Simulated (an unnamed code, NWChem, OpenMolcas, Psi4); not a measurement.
# The cost of calculations on InH3Cl

InH3Cl (SMILES [Cl][InH3-]) has 5 atoms, and is taken here with a charge of −1 and with spin multiplicity 1.

Neighbour distances: In–Cl 2.34 Å, In–H 1.70 Å. Single points, run with the unnamed code. Settings: STO-3G (39 functions). Each one ran with 1 thread of an Arm Neoverse V1.

| Method | Energy (hartree) | Correlation energy (hartree) | Wall time | Notes |
| --- | --- | --- | --- | --- |
| PBE | −6141.04081 | – | 2.2 s |  |
| SVWN5 | −6134.67167 | – | 1.6 s |  |
| r²SCAN | −6142.03897 | – | 5.1 s |  |
| HF | −6139.19286 | – | 0.60 s |  |
| B3LYP | −6141.85841 | – | 2.4 s |  |
| PBE0 | −6141.44666 | – | 2.4 s |  |
| ωB97M-V | −6142.01312 | – | 29 s |  |
| B2PLYP | −6141.20913 | – | 3.6 s | 23 frozen orbitals |
| MP2 | −6139.22711 | −0.03425 | 0.68 s | 23 frozen orbitals |
| RPA@PBE | −6139.26613 | −0.09730 | 3.3 s | 23 frozen orbitals |
| CCSD(T) | −6139.24313 | −0.05027 | 0.76 s | 23 frozen orbitals |
| CCSDT | −6139.24326 | −0.05040 | 1.0 s | 23 frozen orbitals |
| CCSDT(Q) | −6139.24328 | −0.05042 | 1.1 s | 23 frozen orbitals |
| CCSDTQ | −6139.24329 | −0.05043 | 17 s | 23 frozen orbitals |
| full CI | −6139.24329 | – | 9.9 s | 23 frozen orbitals |

On like hardware and at like settings, B2PLYP took about 1.6 times as long as PBE, RPA@PBE about 1.5 times and full CI about 4.4 times. No ratio to PBE is drawn for some of the others, because of different settings or a very short run. CCSDTQ lies 0.16 millihartree below CCSD(T).

The geometry is the same as above. Single points, run with Psi4 1.11.

| Method | Basis | Energy (hartree) | Correlation energy (hartree) | HOMO–LUMO gap (eV) | Hardware | Notes |
| --- | --- | --- | --- | --- | --- | --- |
| PBE | def2-SVPD (83 functions) | −651.86582 | – | 4.72 | 1 thread, Intel Xeon 6975P-C (Granite Rapids) | core potential |
| HF | def2-SVP (59 functions) | −650.35424 | – | 12.62 | 1 thread, Intel Xeon Platinum 8175M (Skylake) | core potential |
| PBE0 | def2-SVP (59 functions) | −651.89439 | – | 7.34 | 1 thread, Intel Xeon 6975P-C (Granite Rapids) | core potential; also forces |
| B2PLYP | def2-TZVP (105 functions) | −651.87181 | – | – | 1 thread, AMD EPYC 9R45 (Zen 5) | 9 frozen orbitals; core potential; density fitting for correlation |
| CCSD(T) | 3-21G (50 functions) | −6173.94250 | −0.11449 | – | 1 thread, AMD EPYC 9R45 (Zen 5) | 23 frozen orbitals |

No ratio to PBE/def2-SVPD is drawn for PBE0/def2-SVP, B2PLYP/def2-TZVP or CCSD(T)/3-21G, since the runs differ in hardware or settings. A busy host probably lengthened the run of CCSD(T)/3-21G.

The geometry is the same as above. Single points, run with OpenMolcas 26.06. Each one ran with 1 thread of an AMD EPYC 7R43 (Zen 3).

| Method | Basis | Energy (hartree) | Correlation energy (hartree) | HOMO–LUMO gap (eV) | Notes |
| --- | --- | --- | --- | --- | --- |
| SVWN5 | def2-SVP (59 functions) | −650.21605 | – | 5.26 | core potential; also forces |
| HF | def2-SVP (59 functions) | −650.35424 | – | 12.62 | core potential; also forces |
| PBE0 | def2-SVP (59 functions) | −651.89440 | – | 7.34 | core potential; also forces |
| B2PLYP | 3-21G (50 functions) | −6176.22081 | – | – | 23 frozen orbitals |
| CISD | def2-SVP (59 functions) | −650.61108 | −0.25684 | – | 9 frozen orbitals; core potential |
| CCSD(T) | 3-21G (50 functions) | −6173.94248 | −0.11449 | – | 23 frozen orbitals |

The geometry is the same as above. Single points, run with NWChem 7.3.0. Each one ran with 1 thread of an AMD EPYC 9R45 (Zen 5).

| Method | Basis | Energy (hartree) | Correlation energy (hartree) | HOMO–LUMO gap (eV) | Notes |
| --- | --- | --- | --- | --- | --- |
| SVWN5 | def2-SVP (59 functions) | −650.21605 | – | 5.26 | core potential; also forces |
| revM11 | STO-6G (39 functions) | −6175.06842 | – | 15.89 | also forces |
| HF | def2-SVP (59 functions) | −650.35424 | – | 12.62 | core potential; also forces |
| PBE0 | def2-SVP (59 functions) | −651.89439 | – | – | core potential; also forces |
| B2PLYP | 3-21G (50 functions) | −6176.22081 | – | – | 23 frozen orbitals |
| CCSD(T) | 3-21G (50 functions) | −6173.94248 | −0.11449 | – | 23 frozen orbitals |

The CCSD(T)/3-21G (Psi4) run was launched with `python clh3in.py`.

Each time is the wall time of a single run on a shared host, where other jobs can slow it. The times of the unnamed code are those of a development build of December 2026. Unless noted, its times include a search for a lower state from other starts. The results hold for the settings shown, and need not be converged.
